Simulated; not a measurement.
# What LDA and CCSD(T) cost for BSiPH6O2

BSiPH6O2 (SMILES O[SiH2]B(O)P) has 11 atoms, and is taken here as neutral and with spin multiplicity 1. A run at the CCSD(T)/def2-TZVPP level (261 basis functions) finished in 1.8 min, on 4 threads of an AMD EPYC 7B13 (Zen 3). Every run below took under five minutes.

Neighbour distances include: Si–O 1.65 Å, B–P 1.92 Å, B–Si 2.04 Å, B–O 1.36 Å. Single points, computed with an electronic-structure code. Each one ran with 4 threads of an AMD EPYC 7B13 (Zen 3).

| Method | Basis | Energy (hartree) | Correlation energy (hartree) | HOMO–LUMO gap (eV) | Dipole (D) | Wall time | Notes |
| --- | --- | --- | --- | --- | --- | --- | --- |
| LDA | def2-TZVPP (261 functions) | −806.11719 | – | 3.58 | – | 1.2 s |  |
| revPBE-D4 | def2-TZVPP (261 functions) | −809.76947 | – | 3.71 | – | 1.8 s |  |
| B97M-V | def2-TZVPP (261 functions) | −809.73458 | – | 4.15 | – | 7.0 s |  |
| r²SCAN-D4 | def2-TZVPP (261 functions) | −809.78747 | – | 4.11 | 1.39 | 3.3 s | also forces |
| CAM-B3LYP-D4 | def2-TZVPP (261 functions) | −809.88568 | – | 8.09 | – | 3.2 s |  |
| HSE06-D4 | def2-TZVPP (261 functions) | −809.46370 | – | 4.91 | – | 3.0 s |  |
| PBE0-D4 | def2-TZVPP (261 functions) | −809.48656 | – | 5.69 | – | 2.7 s |  |
| B2PLYP | def2-TZVPP (261 functions) | −809.55958 | – | – | – | 4.9 s | 13 frozen orbitals |
| MP2 | def2-QZVPP (491 functions) | −808.70968 | −0.92435 | – | – | 21 s | 13 frozen orbitals |
| RPA@PBE | def2-TZVPP (261 functions) | −809.12143 | −1.43128 | – | – | 4.3 s | 13 frozen orbitals |
| CCSD(T) | def2-TZVPP (261 functions) | −808.69840 | −0.94049 | – | – | 1.8 min | 13 frozen orbitals |

At the same numerical settings on the same kind of machine, B2PLYP/def2-TZVPP took about 4.1 times as long as LDA/def2-TZVPP, RPA@PBE/def2-TZVPP about 3.5 times and CCSD(T)/def2-TZVPP about 92 times. No ratio to LDA/def2-TZVPP is drawn for r²SCAN-D4/def2-TZVPP or MP2/def2-QZVPP, since the runs differ in settings.

The CCSD(T)/def2-TZVPP run was launched with `dft run in.yaml --threads 4 --pin off --events-out ev --progress --plain --max-ram 10444MiB`.

Times are wall-clock times, each measured once on a host shared with other jobs, which makes it rough. The program was a development build of December 2026, and later builds may differ in speed. Unless noted, its times include a search for a lower state from other starts. Results belong to these settings; their convergence is not shown here.
